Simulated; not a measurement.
# Timings for In: PBE and r²SCAN

The system is a crystal of composition In. A relaxation of cell and atoms at the r²SCAN level (1 atom, 36×36×36 k mesh) needed 2.6 min, on 4 threads of an Intel Xeon Platinum 8375C (Ice Lake). Every run below took under five minutes.

Starting cell: 1 atom, space group I4/mmm, edges of 3.378 Å, angles of 122.5°, 122.5° and 85.8°, 26.17 Å³ per atom. Relaxations of cell and atoms, computed with an electronic-structure code. Further output: fields on a grid. Settings: a 36×36×36 k mesh; no spin polarisation. Each run used 4 threads of an Intel Xeon Platinum 8375C (Ice Lake).

| Method | Basis | Relaxed volume (Å³/atom) | Gap (eV) | Wall time |
| --- | --- | --- | --- | --- |
| PBE | PAW, 420 eV | 27.50 | none | 1.7 min |
| r²SCAN | PAW, 500 eV | 26.27 | none | 2.6 min |

No ratio is drawn from the two times, since the runs differ in settings.

The r²SCAN run was launched with `dft run input.yaml --threads 4 --pin off --max-ram 8192MiB --backend cpu --events-out ev --progress --plain --runs-dir out`.

Each time is the wall time of a single run on a host shared with other jobs, which makes it rough. The program was a development build of December 2026, and later builds may differ in speed. The results hold for the settings shown, and need not be converged.
